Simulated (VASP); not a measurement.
# Timings for Ni2Ga3: PBE, r²SCAN and more

The system is a crystal of composition Ni2Ga3. A relaxation of cell and atoms at the r²SCAN level (5 atoms, 6×6×4 k mesh) took 71 min in VASP, with 1 MPI rank on an AMD EPYC (Zen 3).

Starting cell: 5 atoms, space group P-3m1, edges of 4.050, 4.050 and 4.890 Å, angles of 90°, 90° and 120°, 13.89 Å³ per atom. Relaxations of cell and atoms, computed with VASP 6.6.1.
- PBE-D4+U (plane waves to 600 eV with PAW (Ga_d, Ni); 8×8×6 mesh; U = 4 eV on Ni; spin-polarised; total moment held; also populations): 21 min with 1 MPI rank on an AMD EPYC 9R45 (Zen 5); relaxed volume 13.19 Å³/atom
- PBEsol (plane waves to 600 eV with PAW (Ga_d, Ni); 6×6×4 mesh; no spin polarisation): 5.0 min with 1 MPI rank on an Intel Xeon Platinum 8259CL (Cascade Lake); relaxed volume 13.58 Å³/atom, no gap
- r²SCAN (plane waves to 660 eV with PAW (Ga_d, Ni); 6×6×4 mesh; no spin polarisation): 71 min with 1 MPI rank on an AMD EPYC (Zen 3); relaxed volume 13.64 Å³/atom, no gap

No ratio to PBE-D4+U is drawn for r²SCAN, since the runs differ in hardware and settings. The time of r²SCAN includes a first relaxation with PBE, which took 19 min.

Each step of the r²SCAN run was launched with `mpirun -np 1 vasp_std > vasp.out`.

Each time is the wall time of a single run on a host shared with other jobs, which makes it rough. Results belong to these settings; their convergence is not shown here.
